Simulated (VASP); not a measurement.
# Timings for Mn3Si: LDA, r²SCAN and more

The system is a crystal of composition Mn3Si. A run at the r²SCAN level (4 atoms, 10×10×5 k mesh) needed 11 min in VASP, with 1 MPI rank on an AMD EPYC (Zen 5).

Cell: 4 atoms, space group P4/mmm, edges of 2.791, 2.791 and 5.684 Å, angles of 90°, 11.07 Å³ per atom. Single points with forces, stress and populations, computed with VASP 6.6.1. Settings: a 10×10×5 k mesh; spin-polarised.

| Method | Basis | Gap (eV) | Pressure (GPa) | Largest force (eV/Å) | Net moment (μB) | Wall time | Hardware |
| --- | --- | --- | --- | --- | --- | --- | --- |
| LDA | PAW (Mn_pv, Si), 520 eV | none | −19.2 | 0.235 | 0.91 | 3.0 min | 1 MPI rank, Intel Xeon Platinum 8259CL (Cascade Lake) |
| PBEsol | PAW (Mn_pv, Si), 520 eV | none | −10.3 | 0.101 | 1.12 | 3.5 min | 1 MPI rank, Intel Xeon Platinum 8259CL (Cascade Lake) |
| r²SCAN | PAW (Mn_pv, Si), 550 eV | none | 5.3 | 0.874 | 1.10 | 11 min | 1 MPI rank, AMD EPYC (Zen 5) |

No ratio to LDA is drawn for r²SCAN, since the runs differ in hardware and settings. The time of r²SCAN includes a first step with PBE, which took 3.1 min.

Each step of the r²SCAN run was launched with `mpirun -np 1 vasp_std > vasp.out`.

Each time is the wall time of a single run on a host shared with other jobs, which makes it rough. The results hold for the settings shown, and need not be converged.
